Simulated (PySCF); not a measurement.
# C7H7Cl at 4 levels of theory: results, times and hardware

C7H7Cl (SMILES Cc1ccc(Cl)cc1) has 15 atoms, and is taken here as neutral and with spin multiplicity 1. An NMR calculation at the PBE0/pcSseg-2 level (393 basis functions) needed 36 s in PySCF, on 2 threads of an Intel Xeon 6975P-C (Granite Rapids). Every run below took under a minute.

Neighbour distances: C–Cl 1.73 Å, C–C 1.38 to 1.50 Å, C–H 1.08 to 1.09 Å. NMR calculations, run with PySCF 2.14.0 (with in-house routines). Settings: pcSseg-2 (393 functions); density fitting. Hardware for each run: 2 threads of an Intel Xeon 6975P-C (Granite Rapids).

| Method | Mean C shielding (ppm) | Mean H shielding (ppm) | HOMO–LUMO gap (eV) | Wall time | Notes |
| --- | --- | --- | --- | --- | --- |
| KT3 | 68.2 | 26.50 | 4.52 | 42 s |  |
| B97-2 | 63.0 | 26.37 | 6.06 | 35 s |  |
| PBE0 | 61.2 | 26.22 | 6.32 | 36 s | also field gradients |
| ωB97X-D | 60.1 | 26.32 | 9.79 | 44 s |  |

At the same numerical settings on the same kind of machine, ωB97X-D took about 1.1 times as long as KT3. No ratio to KT3 is drawn for PBE0, since the runs differ in settings.

Times are wall-clock times, each measured once on a host shared with other jobs, which makes it rough. Results belong to these settings; their convergence is not shown here.
